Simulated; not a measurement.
# Timings for Si2H6SeO: PBE, CCSD(T) and more

Si2H6SeO (SMILES O[SiH]([SiH3])[SeH]) has 10 atoms, and is taken here as neutral and with spin multiplicity 1. A run at the CCSD(T)/def2-TZVPP level (247 basis functions) needed 3.1 min, on 4 threads of an Arm Neoverse V1. Every run below took under five minutes.

Neighbour distances include: Si–Se 2.29 Å, Si–Si 2.34 Å, Si–O 1.65 Å, Se–H 1.47 Å. Single points, run with an electronic-structure code. Hardware for each run: 4 threads of an Arm Neoverse V1.

| Method | Basis | Energy (hartree) | Correlation energy (hartree) | HOMO–LUMO gap (eV) | Dipole (D) | Wall time | Notes |
| --- | --- | --- | --- | --- | --- | --- | --- |
| PBE-D4 | def2-TZVPP (247 functions) | −3058.75427 | – | 4.89 | 1.39 | 2.9 s | also forces |
| r²SCAN-D4 | def2-TZVPP (247 functions) | −3059.39578 | – | 5.45 | 1.48 | 5.5 s | also forces |
| B3LYP-D4 | def2-TZVPP (247 functions) | −3059.59229 | – | 6.40 | 1.42 | 6.0 s | also forces |
| PBE0-D4 | def2-TZVPP (247 functions) | −3058.89170 | – | 6.84 | – | 4.0 s |  |
| ωB97X-V | def2-TZVPP (247 functions) | −3059.15705 | – | 11.11 | – | 9.5 s |  |
| B2PLYP | def2-TZVPP (247 functions) | −3058.82099 | – | – | – | 6.5 s | 20 frozen orbitals |
| MP2 | def2-QZVPP (466 functions) | −3057.37476 | −1.10978 | – | – | 29 s | 20 frozen orbitals |
| CCSD(T) | def2-TZVPP (247 functions) | −3057.03704 | −0.84132 | – | – | 3.1 min | 20 frozen orbitals |

On like hardware and at like settings, r²SCAN-D4/def2-TZVPP took about 1.9 times as long as PBE-D4/def2-TZVPP, and B3LYP-D4/def2-TZVPP about 2.1 times. No ratio to PBE-D4/def2-TZVPP is drawn for the other higher levels, since the runs differ in settings.

The CCSD(T)/def2-TZVPP run was launched with `dft run in.yaml --threads 4 --pin off --events-out ev --progress --plain --max-ram 10444MiB`.

Times are wall-clock times, each measured once on a shared host, where other jobs can slow it. The times of the program are those of a development build of December 2026. Unless noted, its times include a search for a lower state from other starts. Results belong to these settings; their convergence is not shown here.
